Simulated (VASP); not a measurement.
# How long does r²SCAN take for Pb2F?

The system is a crystal of composition Pb2F. A run at the r²SCAN level (3 atoms, 12×12×6 k mesh) finished in 10 min in VASP, with 1 MPI rank on an AMD EPYC (Zen 5).

Cell: 3 atoms, space group P-3m1, edges of 3.465, 3.465 and 7.058 Å, angles of 90°, 90° and 120°, 24.45 Å³ per atom. Single points with forces and stress, computed with VASP 6.6.1. Settings: a 12×12×6 k mesh; no spin polarisation. Each one ran with 1 MPI rank on an AMD EPYC (Zen 5).
- PBE (plane waves to 600 eV with PAW (F, Pb_d)): 1.8 min; no gap, pressure −0.1 GPa, largest force 0.001 eV/Å
- r²SCAN (plane waves to 660 eV with PAW (F, Pb_d); also fields on a grid): 10 min; no gap, pressure −1.8 GPa, largest force 0.098 eV/Å

No ratio is drawn from the two times, since the runs differ in settings. The time of r²SCAN includes a first step with PBE, which took 2.5 min.

Each step of the r²SCAN run was launched with `mpirun -np 1 vasp_std > vasp.out`.

Each time is the wall time of a single run on a host shared with other jobs, which makes it rough. Results belong to these settings; their convergence is not shown here.
